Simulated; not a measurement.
# Cd5TeS4: results and run times by method

The system is a crystal of composition Cd5TeS4. A run at the r²SCAN level (10 atoms, 6×6×6 k mesh) needed 3.0 min, on 2 threads of an Arm Neoverse N1. Every run below took under five minutes.

Cell: 10 atoms, space group I-4m2, edges of 4.302, 4.302 and 15.387 Å, angles of 98°, 98° and 90°, 27.92 Å³ per atom. Single points with forces, stress, Bader charges and fields on a grid, run with an electronic-structure code. Settings: plane waves to 500 eV with PAW; a 6×6×6 k mesh; no spin polarisation. Each one ran with 2 threads of an Arm Neoverse N1.
- PBE: 2.5 min; gap 0.47 eV, pressure −0.1 GPa, largest force 0.073 eV/Å
- r²SCAN: 3.0 min; gap 0.87 eV, pressure −1.4 GPa, largest force 0.073 eV/Å

No cost ratio is given, since the runs differ in settings. The gap is 0.40 eV wider with r²SCAN than with PBE.

The r²SCAN run was launched with `dft run input.yaml --threads 2 --pin off --max-ram 4096MiB --backend cpu --events-out ev --progress --plain --runs-dir out`.

Times are wall-clock times, each measured once on a shared host, where other jobs can slow it. The program was a development build of December 2026, and later builds may differ in speed. Gaps are read on the k mesh, which can miss the band edges. The results hold for the settings shown, and need not be converged.
